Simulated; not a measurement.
# The cost of calculations on Cd47AlS47

The system is a supercell of composition Cd47AlS47 with a charge of −1 per cell. A run at the HSE06 level (95 atoms, 1×1×1 shifted k mesh) finished in 2.6 min, on one NVIDIA GB300 GPU and 8 threads of an Arm Neoverse V2.

Cell: 95 atoms, edges of 12.371, 14.284 and 13.421 Å, angles of 90°, 24.96 Å³ per atom. Single point with forces, populations and analysis of states, computed with an electronic-structure code. Settings: plane waves to 420 eV with PAW; a 1×1×1 shifted k mesh; no spin polarisation; symmetry off. HSE06 took 2.6 min on one NVIDIA GB300 GPU and 8 threads of an Arm Neoverse V2. Result: gap 1.47 eV, largest force 0.104 eV/Å.

Starting cell: 95 atoms, edges of 12.371, 14.284 and 13.421 Å, angles of 90°, 24.96 Å³ per atom. Its atoms' positions may differ from those above. Relaxation of the atoms, run with an electronic-structure code. Further output: populations. Settings: plane waves to 420 eV with PAW; a 1×1×1 shifted k mesh; no spin polarisation; symmetry off. PBEsol took 25 s on one NVIDIA GB300 GPU and 8 threads of an Arm Neoverse V2. Result: gap 0.59 eV.

The HSE06 run was launched with `dft run in.yaml --threads 8 --pin off --max-ram 118750MiB --runs-dir r --events-out ev --progress --plain --backend cuda --devices 0,`.

Times are wall-clock times, each measured once on a shared host, where other jobs can slow it. Other jobs may have used the GPU too. The times of the program are those of a development build of December 2026. Gaps lie between the cell's highest filled and lowest empty level on the k mesh. Results belong to these settings; their convergence is not shown here.
